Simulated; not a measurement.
# What PBE and G₀W₀@PBE cost for Sr2NI

The system is a crystal of composition Sr2NI. A run at the G₀W₀@PBE level (4 atoms, 4×4×4 k mesh) needed 12 min, on 2 threads of an Arm Neoverse N1.

Cell: 4 atoms, space group R-3m, edges of 8.033 Å, angles of 28.8°, 26.58 Å³ per atom. Single points, run with an electronic-structure code. Settings: no spin polarisation. Hardware for each run: 2 threads of an Arm Neoverse N1.
- PBE (plane waves to 420 eV with PAW; 8×8×8 mesh; also forces, stress and bands on a path): 15 s; gap 1.91 eV, pressure 1.4 GPa, largest force 0.023 eV/Å
- r²SCAN (plane waves to 500 eV with PAW; 8×8×8 mesh; also forces, stress and bands on a path): 30 s; gap 2.23 eV, pressure 0.8 GPa, largest force 0.020 eV/Å
- G₀W₀@PBE (plane waves to 420 eV with PAW; 4×4×4 mesh; 317 empty bands; screening to 120 eV; contour deformation): 12 min; gap 2.64 eV

No ratio to PBE is drawn for r²SCAN or G₀W₀@PBE, since the runs differ in settings. The 2.64 eV of G₀W₀@PBE is a quasiparticle gap; its starting point has 1.91 eV.

Starting cell: 4 atoms, space group R-3m, edges of 8.045 Å, angles of 28.9°, 26.83 Å³ per atom. Relaxations of cell and atoms, computed with an electronic-structure code. Settings: a 6×6×6 k mesh; no spin polarisation.
- PBE-D3(BJ) (plane waves to 420 eV with PAW; also fields on a grid): 66 s on 2 threads of an Arm Neoverse N1; relaxed volume 26.32 Å³/atom, gap 1.90 eV
- r²SCAN (plane waves to 500 eV with PAW): 3.1 min on 1 thread of an Intel Xeon Platinum 8259CL (Cascade Lake); relaxed volume 27.02 Å³/atom, gap 2.26 eV

No ratio is drawn from the two times, since the runs differ in hardware and settings.

The G₀W₀@PBE run was launched with `dft run input.yaml --threads 2 --pin off --max-ram 2211MiB --backend cpu --events-out ev --progress --plain --runs-dir out`.

Each time is the wall time of a single run on a shared host, where other jobs can slow it. The program was a development build of December 2026, and later builds may differ in speed. Gaps are read on the k mesh, which can miss the band edges. The results hold for the settings shown, and need not be converged.
